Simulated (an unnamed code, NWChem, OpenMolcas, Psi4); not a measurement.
# What PBE and CCSD(T) cost for SnCl2

SnCl2 has 3 atoms, and is taken here with a charge of +1 and with spin multiplicity 2. A run at the CCSD(T)/def2-SVP level (62 basis functions) needed 11 s in the unnamed code, on 1 thread of an Arm Neoverse V1.

Neighbour distances: Sn–Cl 2.36 Å. Single points, computed with the unnamed code. Settings: def2-SVP (62 functions); unrestricted; core potential. Hardware for each run: 1 thread of an Arm Neoverse V1.

| Method | Energy (hartree) | Correlation energy (hartree) | Wall time | Notes |
| --- | --- | --- | --- | --- |
| PBE | −1133.78048 | – | 20 s |  |
| revPBE | −1134.03766 | – | 19 s |  |
| r²SCAN | −1134.17414 | – | 55 s |  |
| HF | −1131.82323 | – | 3.0 s |  |
| B3LYP | −1134.25092 | – | 9.9 s |  |
| HSE06 | −1133.83651 | – | 28 s |  |
| PBE0 | −1133.85241 | – | 11 s |  |
| PBE-QIDH | −1133.36324 | – | 15 s | 14 frozen orbitals |
| MP2 | −1132.15619 | −0.33296 | 3.3 s | 14 frozen orbitals |
| RPA@PBE | −1132.35676 | −0.57990 | 28 s | 14 frozen orbitals |
| CCSD(T) | −1132.20144 | −0.37822 | 11 s | 14 frozen orbitals |

No ratio to PBE is drawn for the higher levels, because of different settings or searches for a lower state. MP2 gives 88 % of the correlation energy of CCSD(T).

The geometry is the same as above. Single points, run with Psi4 1.11. Settings: def2-SVP (62 functions); unrestricted; core potential.

| Method | Energy (hartree) | Correlation energy (hartree) | Notes |
| --- | --- | --- | --- |
| HSE06 | −1133.88875 | – | also forces |
| DSD-PBEP86 | −1133.00357 | – | 14 frozen orbitals; density fitting for correlation |
| MP3 | −1132.18349 | −0.36027 | 14 frozen orbitals |

No ratio to HSE06 is drawn for DSD-PBEP86 or MP3, since the runs differ in hardware and settings.

The geometry is the same as above. Single points, run with OpenMolcas 26.06. Settings: def2-SVP (62 functions); core potential. Each run used 1 thread of an Arm Neoverse V1.

| Method | Energy (hartree) | Notes |
| --- | --- | --- |
| PBE | −1133.78048 | unrestricted |
| r²SCAN | −1134.17409 | unrestricted |
| HF | −1131.82323 | unrestricted |
| PBE0 | −1133.85242 | unrestricted |
| CCSD(T) | −1132.20155 | 14 frozen orbitals; restricted open-shell |

The geometry is the same as above. Single points, run with NWChem 7.3.0. Settings: def2-SVP (62 functions); unrestricted; core potential. Hardware for each run: 1 thread of an Intel Xeon at 2.3 GHz.

| Method | Energy (hartree) | Correlation energy (hartree) | Notes |
| --- | --- | --- | --- |
| PBE | −1133.78048 | – |  |
| HF | −1131.82323 | – |  |
| B3LYP | −1134.22744 | – |  |
| MP2 | −1132.15619 | −0.33296 | 14 frozen orbitals |
| CCSD(T) | −1132.20144 | −0.37822 | 14 frozen orbitals |

MP2 gives 88 % of the correlation energy of CCSD(T).

The CCSD(T) (unnamed code) run was launched with `dft run job.yaml --threads 1 --pin off --max-ram 3480MiB --events-out events.jsonl --progress --plain --runs-dir runs`.

Times are wall-clock times, each measured once on a shared host, where other jobs can slow it. The times of the unnamed code are those of a development build of December 2026. Unless noted, its times include a search for a lower state from other starts. The results hold for the settings shown, and need not be converged.
